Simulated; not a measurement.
# How long does CCSD(T) take for B5N3H8?

B5N3H8 (SMILES BB1NBNB(B)N1) has 16 atoms, and is taken here as neutral and with spin multiplicity 1. A run at the CCSD(T)/def2-SVP level (152 basis functions) took 2.1 min, on 2 threads of an Intel Xeon at 2.5 GHz (Skylake/Cascade Lake).

Neighbour distances: B–N 1.43 to 1.44 Å, B–B 1.71 Å, N–H 1.01 Å, B–H 1.21 Å. Single points, computed with an electronic-structure code. Each one ran with 2 threads of an Intel Xeon at 2.5 GHz (Skylake/Cascade Lake).

| Method | Basis | Energy (hartree) | Correlation energy (hartree) | Wall time | Notes |
| --- | --- | --- | --- | --- | --- |
| MP2 | def2-TZVPP (360 functions) | −292.81486 | −1.08777 | 58 s | 8 frozen orbitals |
| CCSD(T) | def2-SVP (152 functions) | −292.39963 | −0.99422 | 2.1 min | 8 frozen orbitals |

No cost ratio is given, since the runs differ in settings.

Another geometry was used too. Neighbour distances: B–N 1.41 to 1.43 Å, B–B 1.66 Å, N–H 1.01 Å, B–H 1.17 to 1.18 Å. Single point, computed with an electronic-structure code. Settings: def2-SVP (152 functions); no search from other starts. r²SCAN-D4 took 13 s on 2 threads of an Intel Xeon at 2.5 GHz (Skylake/Cascade Lake). Result: energy −293.08317 hartree, HOMO–LUMO gap 4.32 eV.

The CCSD(T)/def2-SVP run was launched with `dft run input.yaml --threads 2 --pin off --max-ram 5220MiB --events-out events.jsonl --progress --plain --runs-dir runs`.

Times are wall-clock times, each measured once on a shared host, where other jobs can slow it. The times of the program are those of a development build of December 2026. Unless noted, its times include a search for a lower state from other starts. Results belong to these settings; their convergence is not shown here.
